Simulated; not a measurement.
# How long does CCSD(T) take for C2H5Zn?

C2H5Zn (SMILES C=[CH][ZnH2-]) has 8 atoms, and is taken here with a charge of −1 and with spin multiplicity 1. A run at the CCSD(T)/def2-SVPD level (114 basis functions) took 18 s, on 2 threads of an Intel Xeon Platinum 8488C (Sapphire Rapids). Every run below took under a minute.

Neighbour distances: Zn–C 2.04 Å, C–C 1.35 Å, Zn–H 1.64 Å, C–H 1.10 to 1.11 Å. Single points, run with an electronic-structure code. Hardware for each run: 2 threads of an Intel Xeon Platinum 8488C (Sapphire Rapids).

| Method | Basis | Energy (hartree) | Correlation energy (hartree) | HOMO–LUMO gap (eV) | Wall time | Notes |
| --- | --- | --- | --- | --- | --- | --- |
| PBE0 | def2-TZVPD (170 functions) | −1858.24834 | – | 4.92 | 4.8 s | also forces |
| MP2 | def2-TZVPPD (226 functions) | −1857.62133 | −1.21150 | – | 6.0 s | 7 frozen orbitals |
| CCSD(T) | def2-SVPD (114 functions) | −1856.83056 | −0.74389 | – | 18 s | 7 frozen orbitals |

No ratio to PBE0/def2-TZVPD is drawn for MP2/def2-TZVPPD or CCSD(T)/def2-SVPD, since the runs differ in settings.

Another geometry was used too. Neighbour distances: Zn–C 2.08 Å, C–C 1.33 Å, Zn–H 1.61 Å, C–H 1.09 to 1.11 Å. Single point, run with an electronic-structure code. Settings: def2-SVPD (114 functions); no search from other starts. r²SCAN-D4 took 2.8 s on 2 threads of an Intel Xeon Platinum 8488C (Sapphire Rapids). Result: energy −1858.20582 hartree.

The CCSD(T)/def2-SVPD run was launched with `dft run input.yaml --threads 2 --pin off --max-ram 4350MiB --events-out events.jsonl --progress --plain --runs-dir runs`.

Times are wall-clock times, each measured once on a host shared with other jobs, which makes it rough. The program was a development build of December 2026, and later builds may differ in speed. Unless noted, its times include a search for a lower state from other starts. The results hold for the settings shown, and need not be converged.
